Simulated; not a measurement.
The cost of calculations on CH5O2Si

CH5O2Si (SMILES CO[SiH2][O]) has 9 atoms, and is taken here as neutral and with spin multiplicity 2. A run at the CCSD(T)/def2-TZVPP level (205 basis functions) finished in 4.6 min, on 4 threads of an Arm Neoverse V1. Every run below took under five minutes.

Neighbour distances: Si–O 1.63 to 1.65 Å, C–O 1.41 Å, Si–H 1.48 to 1.50 Å, C–H 1.09 to 1.10 Å. Single points, computed with an electronic-structure code. Settings: unrestricted. Each one ran with 4 threads of an Arm Neoverse V1.

Method     Basis                       Energy (hartree)  Correlation energy (hartree)  Dipole (D)  Wall time  Notes
LDA        def2-TZVPP (205 functions)  −478.49995        –                             –           2.7 s
revPBE-D4  def2-TZVPP (205 functions)  −481.02741        –                             –           5.5 s
B97M-V     def2-TZVPP (205 functions)  −481.01678        –                             –           27 s
r²SCAN-D4  def2-TZVPP (205 functions)  −481.01411        –                             1.88        9.5 s      also forces
BHLYP-D4   def2-TZVPP (205 functions)  −481.05327        –                             –           8.5 s
HSE06-D4   def2-TZVPP (205 functions)  −480.78875        –                             –           8.5 s
PBE0-D4    def2-TZVPP (205 functions)  −480.80493        –                             –           8.5 s
B2PLYP     def2-TZVPP (205 functions)  −480.88065        –                             –           14 s       8 frozen orbitals
MP2        def2-QZVPP (391 functions)  −480.35226        −0.77329                      –           57 s       8 frozen orbitals
RPA@PBE    def2-TZVPP (205 functions)  −480.70902        −1.22782                      –           11 s       8 frozen orbitals
CCSD(T)    def2-TZVPP (205 functions)  −480.34448        −0.78433                      –           4.6 min    8 frozen orbitals

No ratio to LDA/def2-TZVPP is drawn for the higher levels, because of different settings or searches for a lower state.

The CCSD(T)/def2-TZVPP run was launched with:
    dft run in.yaml --threads 4 --pin off --events-out ev --progress --plain --max-ram 10444MiB

Each time is the wall time of a single run on a shared host, where other jobs can slow it. The program was a development build of December 2026, and later builds may differ in speed. Unless noted, its times include a search for a lower state from other starts. The results hold for the settings shown, and need not be converged.
